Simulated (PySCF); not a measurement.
What CAM-B3LYP and PBE0 cost for C5H9F3O

C5H9F3O (SMILES CC(C)OCC(F)(F)F) has 18 atoms, and is taken here as neutral and with spin multiplicity 1. An NMR calculation at the PBE0/pcSseg-1 level (198 basis functions) took 80 s in PySCF, on 1 thread of an AMD EPYC. Every run below took under five minutes.

Neighbour distances: C–F 1.33 to 1.35 Å, C–O 1.38 to 1.44 Å, C–C 1.53 to 1.55 Å, C–H 1.08 to 1.10 Å. NMR calculation, computed with PySCF 2.14.0 (with in-house routines). Settings: pcSseg-1 (198 functions); density fitting. PBE0 took 80 s on 1 thread of an AMD EPYC. Result: mean C shielding 117.9 ppm, mean H shielding 29.52 ppm, HOMO–LUMO gap 9.11 eV.

Another geometry was used too. Neighbour distances: C–F 1.33 to 1.34 Å, C–O 1.38 to 1.43 Å, C–C 1.51 to 1.52 Å, C–H 1.10 to 1.11 Å. TDDFT calculation with polarisability, computed with PySCF 2.14.0 (with in-house routines). Settings: def2-SVPD (264 functions); density fitting; continuum solvent, tetrahydrofuran. CAM-B3LYP (6 singlets) took 2.4 min on 1 thread of an AMD EPYC. Result: lowest singlet excitation 7.79 eV, HOMO–LUMO gap 10.71 eV.

Each time is the wall time of a single run on a host shared with other jobs, which makes it rough. The results hold for the settings shown, and need not be converged.
